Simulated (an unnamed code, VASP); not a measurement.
# SnSi23O47: results and run times by method

The system is a supercell of composition SnSi23O47. A run at the HSE06 level (71 atoms, 1×1×1 k mesh) finished in 66 s in the unnamed code, on 8 threads of an Intel Xeon Platinum 8375C (Ice Lake).

Cell: 71 atoms, edges of 10.042, 10.042 and 11.019 Å, angles of 90°, 90° and 120°, 13.55 Å³ per atom. Single points with forces, run with the unnamed code. Settings: no spin polarisation. Each run used 8 threads of an Intel Xeon Platinum 8375C (Ice Lake).

| Method | Basis | k mesh | Gap (eV) | Largest force (eV/Å) | Wall time |
| --- | --- | --- | --- | --- | --- |
| PBE | PAW (an earlier set), 420 eV | 1×1×1 shifted | 4.74 | 0.050 | 8.3 s |
| r²SCAN | PAW (an earlier set), 500 eV | 1×1×1 | 5.36 | 0.464 | 11 s |
| HSE06 | PAW (an earlier set), 420 eV | 1×1×1 | 6.34 | 0.686 | 66 s |

No ratio to PBE is drawn for r²SCAN or HSE06, since the runs differ in settings.

Cell: 71 atoms, edges of 10.042, 10.042 and 11.019 Å, angles of 90°, 90° and 120°, 13.55 Å³ per atom. Its atoms' positions may differ from those above. Single points with forces and stress, computed with VASP 6.6.1. Settings: a 1×1×1 k mesh; no spin polarisation.

| Method | Basis | Gap (eV) | Pressure (GPa) | Largest force (eV/Å) | Hardware | Notes |
| --- | --- | --- | --- | --- | --- | --- |
| PBE | PAW (O, Si, Sn_d), 520 eV | 4.74 | 0.3 | 0.052 | 1 MPI rank, AMD EPYC (Zen 5) | also fields on a grid |
| r²SCAN | PAW (O, Si, Sn_d), 580 eV | 5.33 | −5.0 | 0.363 | 1 MPI rank, Intel Xeon (Emerald Rapids) |  |
| HSE06 | PAW (O, Si, Sn_d), 520 eV | 6.31 | −5.1 | 0.645 | 1 MPI rank, AMD EPYC (Zen 5) | PRECFOCK = Fast |

From PBE to HSE06 the gap goes from 4.74 to 6.31 eV.

The HSE06 (unnamed code) run was launched with `dft run input.yaml --threads 8 --pin off --max-ram 19783MiB --backend cpu --events-out ev --progress --plain --runs-dir out`.

Each time is the wall time of a single run on a shared host, where other jobs can slow it. The unnamed code was a development build of December 2026, and later builds may differ in speed. Gaps lie between the cell's highest filled and lowest empty level on the k mesh. The 1×1×1 mesh is coarse, and a denser one would cost more. Results belong to these settings; their convergence is not shown here.
